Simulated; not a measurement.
# How long does PBE0 take for Pb2S4?

Pb2S4 has 6 atoms, and is taken here with a charge of −1 and with spin multiplicity 2. A run at the PBE0-D4/def2-TZVPD level (296 basis functions) needed 17 s, on 4 threads of an AMD EPYC 9B45 (Zen 5). Every run below took under a minute.

Neighbour distances: Pb–Pb 3.54 Å, Pb–S 2.59 to 2.85 Å, S–S 2.15 Å. Single points, computed with an electronic-structure code. Settings: def2-TZVPD (296 functions); unrestricted; no search from other starts; core potential. Each run used 4 threads of an AMD EPYC 9B45 (Zen 5).

| Method | Energy (hartree) | Wall time | Notes |
| --- | --- | --- | --- |
| PBE-D4 | −1978.21760 | 4.2 s | started from an earlier run |
| PBE0-D4 | −1978.25478 | 17 s |  |

No ratio is drawn from the two times, since the runs differ in settings. The highest filled level lies above zero in at least one run, where the extra charge is then held only by the finite basis.

The PBE0-D4 run was launched with `dft run in.yaml --threads 4 --pin off --events-out ev --progress --plain --max-ram 4787MiB`.

Each time is the wall time of a single run on a host shared with other jobs, which makes it rough. The program was a development build of December 2026, and later builds may differ in speed. The results hold for the settings shown, and need not be converged.
